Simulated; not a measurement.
# CdGe64: results and run times by method

The system is a supercell of composition CdGe64 with a charge of +2 per cell. A relaxation of the atoms at the r²SCAN level (65 atoms, 2×2×2 shifted k mesh) needed 9.7 min, on 8 threads of an Intel Xeon Platinum 8375C (Ice Lake).

Starting cell: 65 atoms, edges of 11.349 Å, angles of 90°, 22.49 Å³ per atom. Relaxation of the atoms, run with an electronic-structure code. Further output: field gradients. Settings: plane waves to 500 eV with PAW; a 2×2×2 shifted k mesh; no spin polarisation. r²SCAN took 9.7 min on 8 threads of an Intel Xeon Platinum 8375C (Ice Lake). Result: gap 0.69 eV.

Cell: 65 atoms, edges of 11.349 Å, angles of 90°, 22.49 Å³ per atom. Its atoms' positions may differ from those above. Single point with forces and field gradients, run with an electronic-structure code. Settings: plane waves to 420 eV with PAW; a 2×2×2 shifted k mesh; no spin polarisation. PBE took 85 s on 8 threads of an Intel Xeon Platinum 8375C (Ice Lake). Result: gap 0.43 eV, largest force 0.065 eV/Å.

The r²SCAN run was launched with `dft run input.yaml --threads 8 --pin off --max-ram 24576MiB --backend cpu --events-out ev --progress --plain --runs-dir out`.

Each time is the wall time of a single run on a shared host, where other jobs can slow it. The times of the program are those of a development build of December 2026. Gaps lie between the cell's highest filled and lowest empty level on the k mesh. The results hold for the settings shown, and need not be converged.
